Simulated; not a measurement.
The cost of calculations on C7H7O

C7H7O (SMILES [CH2]c1ccccc1O) has 15 atoms, and is taken here as neutral and with spin multiplicity 2. A run at the B2PLYP/def2-TZVPPD level took 22 s, on 8 threads of an Intel Xeon Platinum 8259CL (Cascade Lake). Every run below took under a minute.

Neighbour distances: C–O 1.35 Å, C–C 1.37 to 1.42 Å, O–H 0.96 Å, C–H 1.08 Å. Single points, run with an electronic-structure code. Settings: def2-TZVPPD; unrestricted. Hardware for each run: 8 threads of an Intel Xeon Platinum 8259CL (Cascade Lake).

Method     Energy (hartree)  Wall time  Notes
LDA        −343.23812        4.2 s
PBE-D4     −345.85465        5.6 s
r²SCAN-D4  −346.08468        9.6 s
B3LYP-D4   −346.30281        12 s
PBE0-D4    −345.87831        11 s
ωB97M-V    −346.13391        25 s
B2PLYP     −345.97823        22 s       8 frozen orbitals

No ratio to PBE-D4 is drawn for the higher levels, because of searches for a lower state.

The B2PLYP run was launched with:
    dft run input.yaml --threads 8 --pin off --max-ram 22528MiB --backend cpu --events-out ev --progress --plain --runs-dir out

Each time is the wall time of a single run on a shared host, where other jobs can slow it. The program was a development build of December 2026, and later builds may differ in speed. Unless noted, its times include a search for a lower state from other starts. The results hold for the settings shown, and need not be converged.
